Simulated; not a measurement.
# What r²SCAN and CCSD(T) cost for B2SiH4

B2SiH4 (SMILES BB=[SiH2]) has 7 atoms, and is taken here as neutral and with spin multiplicity 1. A run at the CCSD(T)/def2-TZVPP level (160 basis functions) needed 13 s, on 2 threads of an Arm Neoverse V1. Every run below took under a minute.

Neighbour distances: B–Si 1.84 Å, B–B 1.54 Å, Si–H 1.47 Å, B–H 1.18 Å. Single points, run with an electronic-structure code. Hardware for each run: 2 threads of an Arm Neoverse V1.
- r²SCAN-D4 (def2-SVP, 66 functions; no search from other starts): 0.90 s; energy −341.26725 hartree
- HF (STO-3G, 23 functions): 0.08 s; energy −336.50168 hartree

No cost ratio is given, since the runs differ in settings.

Another geometry was used too. Neighbour distances: B–Si 1.85 Å, B–B 1.58 Å, Si–H 1.48 Å, B–H 1.20 Å. Single point, computed with an electronic-structure code. Settings: def2-TZVPP (160 functions). CCSD(T) (7 frozen orbitals) took 13 s on 2 threads of an Arm Neoverse V1. Result: energy −340.89829 hartree, correlation energy −0.36997 hartree.

The CCSD(T)/def2-TZVPP run was launched with `dft run input.yaml --threads 2 --pin off --max-ram 4350MiB --events-out events.jsonl --progress --plain --runs-dir runs`.

Each time is the wall time of a single run on a host shared with other jobs, which makes it rough. The times of the program are those of a development build of December 2026. Unless noted, its times include a search for a lower state from other starts. Results belong to these settings; their convergence is not shown here.
